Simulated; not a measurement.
How long does HSE06 take for ZrNbCN?

The system is a crystal of composition ZrNbCN. A run at the HSE06 level (4 atoms, 6×6×6 k mesh) finished in 1.9 min, on one NVIDIA H100 GPU and 2 threads of an AMD EPYC 7R13 (Zen 3).

Cell: 4 atoms, space group R3m, edges of 5.620 Å, angles of 33.4°, 11.96 Å³ per atom. Single points with forces and stress, run with an electronic-structure code. Settings: no spin polarisation.

Method  Basis        k mesh    Gap (eV)  Pressure (GPa)  Largest force (eV/Å)  Wall time  Hardware                                            Notes
PBE     PAW, 420 eV  10×10×10  none      −3.9            0.073                 5.8 s      2 threads, Arm Neoverse V1
r²SCAN  PAW, 500 eV  10×10×10  none      −5.1            0.059                 19 s       2 threads, AMD EPYC 7R43 (Zen 3)
HSE06   PAW, 420 eV  6×6×6     none      −10.0           0.043                 1.9 min    1 × NVIDIA H100 + 2 threads, AMD EPYC 7R13 (Zen 3)  also bands on a path
PBE0    PAW, 420 eV  6×6×6     none      −10.0           0.055                 46 s       1 × NVIDIA H100 + 2 threads, AMD EPYC 7R13 (Zen 3)

No ratio to PBE is drawn for r²SCAN, HSE06 or PBE0, since the runs differ in hardware and settings.

The r²SCAN run was launched with:
    dft run input.yaml --threads 2 --pin off --max-ram 5632MiB --backend cpu --events-out ev --progress --plain --runs-dir out

Each time is the wall time of a single run on a host shared with other jobs, which makes it rough. Other jobs may have used the GPU too. The program was a development build of December 2026, and later builds may differ in speed. The results hold for the settings shown, and need not be converged.
